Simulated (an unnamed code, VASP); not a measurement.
# SiAsP3: results and run times by method

The system is a crystal of composition SiAsP3. A relaxation of cell and atoms at the r²SCAN+rVV10 level (10 atoms, 6×6×6 k mesh) finished in 80 min in VASP, with 1 MPI rank on an Intel Xeon.

Starting cell: 10 atoms, space group R3c, edges of 6.478 Å, angles of 55.9°, 17.37 Å³ per atom. Relaxation of cell and atoms, computed with VASP 6.6.1. Settings: plane waves to 550 eV with PAW (As, P, Si); a 6×6×6 k mesh; no spin polarisation. r²SCAN+rVV10 took 80 min with 1 MPI rank on an Intel Xeon. Result: relaxed volume 17.48 Å³/atom, no gap.

The time of r²SCAN+rVV10 includes a first relaxation with PBE, which took 7.9 min.

Starting cell: 10 atoms, space group R3c, edges of 7.214 Å, angles of 58.7°, 25.78 Å³ per atom. Relaxation of cell and atoms, computed with the unnamed code. Settings: plane waves to 420 eV with PAW; a 4×4×4 k mesh; no spin polarisation; PBEsol. Result: relaxed volume 17.37 Å³/atom, no gap.

Each step of the r²SCAN+rVV10 run was launched with `mpirun -np 1 vasp_std > vasp.out`.

Times are wall-clock times, each measured once on a shared host, where other jobs can slow it. Results belong to these settings; their convergence is not shown here.
